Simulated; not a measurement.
# What HF and r²SCAN cost for BSi2H4Cl

BSi2H4Cl (SMILES B[SiH2][Si]Cl) has 8 atoms, and is taken here as neutral and with spin multiplicity 1. A run at the r²SCAN-D4/def2-SVP level (88 basis functions) finished in 1.8 s, on 1 thread of an Intel Xeon 6975P-C (Granite Rapids).

Neighbour distances include: Si–Cl 2.09 Å, Si–Si 2.35 Å, B–Si 1.93 Å, Si–H 1.48 to 1.49 Å. Single points, computed with an electronic-structure code. Each run used 1 thread of an Intel Xeon 6975P-C (Granite Rapids).
- r²SCAN-D4 (def2-SVP, 88 functions; no search from other starts): 1.8 s; energy −1065.93922 hartree, HOMO–LUMO gap 1.72 eV
- HF (STO-3G, 36 functions): 0.16 s; energy −1052.47317 hartree

No cost ratio is given, since the runs differ in settings.

The r²SCAN-D4/def2-SVP run was launched with `dft run input.yaml --threads 1 --pin off --max-ram 2610MiB --events-out events.jsonl --progress --plain --runs-dir runs`.

Each time is the wall time of a single run on a host shared with other jobs, which makes it rough. The program was a development build of December 2026, and later builds may differ in speed. Unless noted, its times include a search for a lower state from other starts. Results belong to these settings; their convergence is not shown here.
